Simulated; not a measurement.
# How long does PBE0 take for WH4ClF3?

WH4ClF3 has 9 atoms, and is taken here as neutral and with spin multiplicity 1. A geometry optimisation at the PBE0-D4/def2-SVP level (112 basis functions) took 42 s, on 2 threads of an AMD EPYC 9R45 (Zen 5). Every run below took under five minutes.

Neighbour distances at the start: W–Cl 2.32 Å, W–F 1.83 to 1.87 Å, W–H 1.67 Å, H–H 0.72 Å. No bond of normal length joins WH2ClF3 and H2, which come within 2.13 Å. Geometry optimisation, computed with an electronic-structure code. Settings: def2-SVP (112 functions); core potential. PBE0-D4 took 42 s on 2 threads of an AMD EPYC 9R45 (Zen 5). Result: energy −828.49869 hartree, dipole 0.38 D.

Neighbour distances at the start: W–Cl 2.38 Å, W–F 1.84 to 1.90 Å, W–H 1.69 to 1.70 Å, H–H 0.72 Å. No bond of normal length joins WH2ClF3 and H2, which come within 2.33 Å. Geometry optimisation, run with an electronic-structure code. Settings: def2-SVP (112 functions); core potential. PBE-D4 took 2.5 min on 2 threads of an Arm Neoverse N1. Result: energy −828.52936 hartree, dipole 1.11 D.

The PBE0-D4 run was launched with `dft run input.yaml --threads 2 --pin off --max-ram 3072MiB --backend cpu --events-out ev --progress --plain --runs-dir out`.

Times are wall-clock times, each measured once on a shared host, where other jobs can slow it. The program was a development build of December 2026, and later builds may differ in speed. Unless noted, its times include a search for a lower state from other starts. Results belong to these settings; their convergence is not shown here.
